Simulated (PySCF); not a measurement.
C4H6N3 at 2 levels of theory: results, times and hardware

C4H6N3 (SMILES C=C1C=N[N-]N1C) has 13 atoms, and is taken here with a charge of −1 and with spin multiplicity 1. An NMR calculation at the PBE0/pcSseg-1 level (149 basis functions) needed 31 s in PySCF, on 1 thread of an Intel Xeon at 2.7 GHz.

Neighbour distances: N–N 1.29 to 1.38 Å, C–N 1.35 to 1.41 Å, C–C 1.39 to 1.43 Å, C–H 1.09 to 1.11 Å. NMR calculation, computed with PySCF 2.14.0 (with in-house routines). Settings: pcSseg-1 (149 functions); density fitting. PBE0 took 31 s on 1 thread of an Intel Xeon at 2.7 GHz. Result: mean C shielding 105.6 ppm, mean H shielding 28.37 ppm, HOMO–LUMO gap 4.65 eV.

The geometry is the same as above. Single point, computed with PySCF 2.14.0 (with in-house routines). Settings: aug-pcseg-1 (215 functions); density fitting. TPSSh took 44 s on 1 thread of an Intel Xeon at 2.7 GHz. Result: energy −320.22164 hartree, HOMO–LUMO gap 1.48 eV.

The highest filled level lies above zero in at least one run, where the extra charge is then held only by the finite basis.

Times are wall-clock times, each measured once on a shared host, where other jobs can slow it. Results belong to these settings; their convergence is not shown here.
